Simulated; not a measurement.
# The cost of calculations on C2H8MgN

C2H8MgN has 12 atoms, and is taken here with a charge of +1 and with spin multiplicity 1. A run at the r²SCAN-D4/def2-SVP level (100 basis functions) needed 1.9 s, on 2 threads of an Arm Neoverse V1. Every run below took under ten seconds.

Neighbour distances include: Mg–N 2.07 Å, C–N 1.45 Å, C–C 1.47 Å, Mg–H 1.54 Å. No bond of normal length joins C2H6MgN, H and H, which come within 0.85 Å. Single points, computed with an electronic-structure code. Hardware for each run: 2 threads of an Arm Neoverse V1.

| Method | Basis | Energy (hartree) | Wall time | Notes |
| --- | --- | --- | --- | --- |
| r²SCAN-D4 | def2-SVP (100 functions) | −335.25787 | 1.9 s | no search from other starts |
| HF | STO-3G (32 functions) | −330.12865 | 0.12 s |  |

No cost ratio is given, since the runs differ in settings.

The r²SCAN-D4/def2-SVP run was launched with `dft run input.yaml --threads 2 --pin off --max-ram 4350MiB --events-out events.jsonl --progress --plain --runs-dir runs`.

Times are wall-clock times, each measured once on a shared host, where other jobs can slow it. The program was a development build of December 2026, and later builds may differ in speed. Unless noted, its times include a search for a lower state from other starts. The results hold for the settings shown, and need not be converged.
